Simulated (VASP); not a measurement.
# Al5Si11C11N5: results and run times by method

The system is a periodic cell of composition Al5Si11C11N5. A run at the HSE06 level (96 atoms, 1×1×1 k mesh) took 8.8 min in VASP, on one NVIDIA H100 GPU and 1 MPI rank on an Intel Xeon Platinum 8481C (Sapphire Rapids).

Cell: 96 atoms, space group P1, edges of 9.295, 10.735 and 10.061 Å, angles of 90°, 10.46 Å³ per atom. Single points with forces and stress, computed with VASP 6.6.1. Settings: plane waves to 520 eV with PAW (Al, C, N, Si); no spin polarisation.
- PBEsol (1×1×1 shifted mesh; symmetry off; also fields on a grid): 33 min with 1 MPI rank on an Intel Xeon Platinum 8259CL (Cascade Lake); gap 2.24 eV, pressure 0.3 GPa, largest force 0.048 eV/Å
- HSE06 (1×1×1 mesh; PRECFOCK = Fast): 8.8 min on one NVIDIA H100 GPU and 1 MPI rank on an Intel Xeon Platinum 8481C (Sapphire Rapids); gap 3.07 eV, pressure −1.9 GPa, largest force 0.342 eV/Å

No ratio is drawn from the two times, since the runs differ in hardware and settings. The time of HSE06 includes a first step with PBE, which took 81 s.

Each step of the HSE06 run was launched with `mpirun -np 1 vasp_gam > vasp.out`.

Times are wall-clock times, each measured once on a host shared with other jobs, which makes it rough. Other jobs may have used the GPU too. Gaps are read on the k mesh, which can miss the band edges. The results hold for the settings shown, and need not be converged.
